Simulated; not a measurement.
# Timings for CF3: PBE, B3LYP and more

CF3 has 4 atoms, and is taken here with a charge of +1 and with spin multiplicity 1. A run at the B3LYP-D4/def2-TZVPP level (124 basis functions) finished in 1.1 s, on 2 threads of an Arm Neoverse V1. Every run below took under ten seconds.

Neighbour distances: C–F 1.20 to 1.26 Å. No bond of normal length joins CF2 and F, which come within 1.72 Å. Single points, computed with an electronic-structure code. Settings: def2-TZVPP (124 functions). Hardware for each run: 2 threads of an Arm Neoverse V1.

| Method | Energy (hartree) | HOMO–LUMO gap (eV) | Wall time |
| --- | --- | --- | --- |
| PBE-D4 | −336.81102 | – | 1.1 s |
| r²SCAN-D4 | −336.97006 | – | 2.0 s |
| B3LYP-D4 | −337.09831 | – | 1.1 s |
| PBE0-D4 | −336.76125 | 3.43 | 1.1 s |
| ωB97M-V | −336.99933 | – | 3.5 s |

On like hardware and at like settings, r²SCAN-D4 took about 2.0 times as long as PBE-D4, and ωB97M-V about 3.3 times.

The B3LYP-D4 run was launched with `dft run in.yaml --threads 2 --pin off --events-out ev --progress --plain --max-ram 4352MiB`.

Each time is the wall time of a single run on a host shared with other jobs, which makes it rough. The times of the program are those of a development build of December 2026. Unless noted, its times include a search for a lower state from other starts. Results belong to these settings; their convergence is not shown here.
